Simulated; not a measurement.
What ωB97X and PBE0 cost for Si2H4S2O2

Si2H4S2O2 (SMILES O[SiH]1S[SiH](O)S1) has 10 atoms, and is taken here as neutral and with spin multiplicity 3, which need not be its ground state. A run at the PBE0-D3(BJ)/aug-cc-pVDZ level (190 basis functions) finished in 27 s, on 4 threads of an Arm Neoverse V1. Every run below took under five minutes.

Neighbour distances: Si–S 2.14 Å, Si–O 1.63 Å, Si–H 1.47 Å, O–H 0.96 Å. Single points with forces, computed with an electronic-structure code. Settings: unrestricted. Each one ran with 4 threads of an Arm Neoverse V1.

Method       Basis                        Energy (hartree)  Dipole (D)  Wall time
PBE0-D3(BJ)  aug-cc-pVDZ (190 functions)  −1527.59567       2.01        27 s
ωB97X        pcseg-2 (252 functions)      −1528.31317       2.38        2.7 min

No cost ratio is given, since the runs differ in settings.

The PBE0-D3(BJ)/aug-cc-pVDZ run was launched with:
    dft run in.yaml --threads 4 --pin off --events-out ev --progress --plain --max-ram 10444MiB

Times are wall-clock times, each measured once on a host shared with other jobs, which makes it rough. The times of the program are those of a development build of December 2026. Unless noted, its times include a search for a lower state from other starts. The results hold for the settings shown, and need not be converged.
